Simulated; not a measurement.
# What r²SCAN and PBE0 cost for CH2F2GeO

CH2F2GeO (SMILES FC[O][Ge][F]) has 7 atoms, and is taken here as neutral and with spin multiplicity 3, which need not be its ground state. A run at the PBE0/def2-TZVPD level (229 basis functions) needed 25 s, on 1 thread of an Arm Neoverse V1. Every run below took under a minute.

Neighbour distances include: Ge–F 1.76 Å, Ge–O 1.79 Å, C–F 1.36 Å, C–O 1.38 Å. Single point, computed with an electronic-structure code. Settings: def2-TZVPD (229 functions); unrestricted. PBE0 took 25 s on 1 thread of an Arm Neoverse V1. Result: energy −2390.71402 hartree.

Another geometry was used too. Neighbour distances include: Ge–F 1.83 Å, Ge–O 1.78 Å, C–F 1.37 Å, C–O 1.37 Å. Single point, run with an electronic-structure code. Settings: def2-SVP (98 functions); unrestricted; no search from other starts. r²SCAN-D4 took 6.3 s on 1 thread of an Arm Neoverse V1. Result: energy −2390.48752 hartree.

The PBE0/def2-TZVPD run was launched with `dft run input.yaml --threads 1 --pin off --max-ram 2610MiB --events-out events.jsonl --progress --plain --runs-dir runs`.

Each time is the wall time of a single run on a shared host, where other jobs can slow it. The program was a development build of December 2026, and later builds may differ in speed. Unless noted, its times include a search for a lower state from other starts. The results hold for the settings shown, and need not be converged.
